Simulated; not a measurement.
# What PBE and RPA@PBE cost for Cs5

Cs5 has 5 atoms, and is taken here with a charge of −1 and with spin multiplicity 3, which need not be its ground state. A run at the RPA@PBE/def2-TZVPD level (160 basis functions) needed 14 s, on 4 threads of an Arm Neoverse V1, building on an earlier run. Every run below took under five minutes.

Neighbour distances: Cs–Cs 5.06 to 5.87 Å. Single points, run with an electronic-structure code. Settings: def2-TZVPD (160 functions); unrestricted; no search from other starts; core potential; started from an earlier run. Each run used 4 threads of an Arm Neoverse V1.

| Method | Energy (hartree) | Correlation energy (hartree) | Wall time | Notes |
| --- | --- | --- | --- | --- |
| PBE | −100.82537 | – | 9.5 s |  |
| B97M-V | −100.86237 | – | 57 s |  |
| r²SCAN | −100.82134 | – | 60 s |  |
| HF | −99.29907 | – | 8.5 s |  |
| B3LYP | −100.81790 | – | 14 s |  |
| HSE06 | −100.77837 | – | 17 s |  |
| PBE0 | −100.78251 | – | 15 s |  |
| RPA@PBE | −100.18975 | −0.92659 | 14 s | no frozen orbitals |

No ratio to PBE is drawn for the higher levels, because of a start from an earlier run. The highest filled level lies above zero in at least one run, where the extra charge is then held only by the finite basis. ⟨S²⟩ of the unrestricted determinant reaches 3.10, against 2.00 for a pure spin state.

The RPA@PBE run was launched with `dft run in.yaml --threads 4 --pin off --events-out ev --progress --plain --max-ram 3916MiB`.

Times are wall-clock times, each measured once on a shared host, where other jobs can slow it. The times of the program are those of a development build of December 2026. Results belong to these settings; their convergence is not shown here.
